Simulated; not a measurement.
# How long does CCSD(T) take for GaSiH5SO?

GaSiH5SO (SMILES [OH][GaH][S][SiH3]) has 9 atoms, and is taken here as neutral and with spin multiplicity 1. A run at the CCSD(T)/def2-TZVPP level (233 basis functions) finished in 2.5 min, on 4 threads of an Arm Neoverse V1. Every run below took under five minutes.

Neighbour distances include: Ga–S 2.19 Å, Ga–O 1.79 Å, Si–S 2.15 Å, Ga–H 1.55 Å. Single points, computed with an electronic-structure code. Each one ran with 4 threads of an Arm Neoverse V1.

| Method | Basis | Energy (hartree) | Correlation energy (hartree) | HOMO–LUMO gap (eV) | Dipole (D) | Wall time | Notes |
| --- | --- | --- | --- | --- | --- | --- | --- |
| LDA | def2-TZVPP (233 functions) | −2684.77943 | – | 4.46 | – | 1.4 s |  |
| BLYP-D4 | def2-TZVPP (233 functions) | −2690.97291 | – | 4.52 | – | 2.6 s |  |
| B97M-V | def2-TZVPP (233 functions) | −2690.34671 | – | 5.07 | – | 9.5 s |  |
| r²SCAN-D4 | def2-TZVPP (233 functions) | −2690.81425 | – | 5.15 | 2.01 | 7.0 s | also forces |
| HSE06-D4 | def2-TZVPP (233 functions) | −2690.30270 | – | 5.79 | – | 4.3 s |  |
| PBE0-D4 | def2-TZVPP (233 functions) | −2690.32127 | – | 6.56 | – | 4.0 s |  |
| ωB97X-V | def2-TZVPP (233 functions) | −2690.60420 | – | 10.77 | – | 10 s |  |
| PBE-QIDH | def2-TZVPP (233 functions) | −2689.80065 | – | – | – | 6.5 s | 20 frozen orbitals |
| MP2 | def2-QZVPP (436 functions) | −2688.76820 | −1.06689 | – | – | 26 s | 20 frozen orbitals |
| RPA@PBE | def2-TZVPP (233 functions) | −2688.83634 | −1.27564 | – | – | 5.5 s | 20 frozen orbitals |
| CCSD(T) | def2-TZVPP (233 functions) | −2688.47802 | −0.84103 | – | – | 2.5 min | 20 frozen orbitals |

With matching settings and hardware, PBE-QIDH/def2-TZVPP took about 4.5 times as long as LDA/def2-TZVPP, RPA@PBE/def2-TZVPP about 3.8 times and CCSD(T)/def2-TZVPP about 100 times. No ratio to LDA/def2-TZVPP is drawn for r²SCAN-D4/def2-TZVPP or MP2/def2-QZVPP, since the runs differ in settings.

The CCSD(T)/def2-TZVPP run was launched with `dft run in.yaml --threads 4 --pin off --events-out ev --progress --plain --max-ram 10444MiB`.

Each time is the wall time of a single run on a host shared with other jobs, which makes it rough. The program was a development build of December 2026, and later builds may differ in speed. Unless noted, its times include a search for a lower state from other starts. The results hold for the settings shown, and need not be converged.
